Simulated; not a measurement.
What BLYP and CCSD(T) cost for C4H4F6O

C4H4F6O (SMILES FCC(F)C(F)(F)OC(F)F) has 15 atoms, and is taken here as neutral and with spin multiplicity 1. A run at the CCSD(T)/def2-TZVPP level (397 basis functions) finished in 42 s, on one NVIDIA H100 GPU and 5 threads of an AMD EPYC 7R13 (Zen 3).

Neighbour distances: C–F 1.33 to 1.38 Å, C–O 1.37 to 1.38 Å, C–C 1.51 to 1.53 Å, C–H 1.09 Å. Single points, computed with an electronic-structure code. Hardware for each run: one NVIDIA H100 GPU and 5 threads of an AMD EPYC 7R13 (Zen 3).

Method     Basis                       Energy (hartree)  Correlation energy (hartree)  HOMO–LUMO gap (eV)  Dipole (D)  Wall time  Notes
BLYP-D4    def2-TZVPP (397 functions)  −829.37764        –                             8.16                –           14 s
revPBE-D4  def2-TZVPP (397 functions)  −829.23237        –                             8.16                –           13 s
B97M-V     def2-TZVPP (397 functions)  −829.24212        –                             9.10                –           14 s
r²SCAN-D4  def2-TZVPP (397 functions)  −829.11674        –                             8.93                0.85        13 s       also forces
BHLYP-D4   def2-TZVPP (397 functions)  −829.14108        –                             13.85               –           9.5 s
HSE06-D4   def2-TZVPP (397 functions)  −828.62547        –                             10.27               –           15 s
PBE0-D4    def2-TZVPP (397 functions)  −828.66130        –                             11.07               –           12 s
B2PLYP     def2-TZVPP (397 functions)  −828.97794        –                             –                   –           9.5 s      11 frozen orbitals
MP2        def2-QZVPP (747 functions)  −828.26299        −2.56989                      –                   –           13 s       11 frozen orbitals
RPA@PBE    def2-TZVPP (397 functions)  −829.09866        −3.58080                      –                   –           26 s       11 frozen orbitals
CCSD(T)    def2-TZVPP (397 functions)  −828.12680        −2.46899                      –                   –           42 s       11 frozen orbitals

No ratio to BLYP-D4/def2-TZVPP is drawn for the higher levels, because of different settings or a GPU on a shared host. A busy host probably lengthened several of these runs.

The CCSD(T)/def2-TZVPP run was launched with:
    dft run in.yaml --threads 5 --pin off --events-out ev --progress --plain --max-ram 66560MiB --backend cuda --devices 0, --max-vram 37GiB

Each time is the wall time of a single run on a host shared with other jobs, which makes it rough. Other jobs may have used the GPU too. The times of the program are those of a development build of December 2026. Unless noted, its times include a search for a lower state from other starts. Results belong to these settings; their convergence is not shown here.
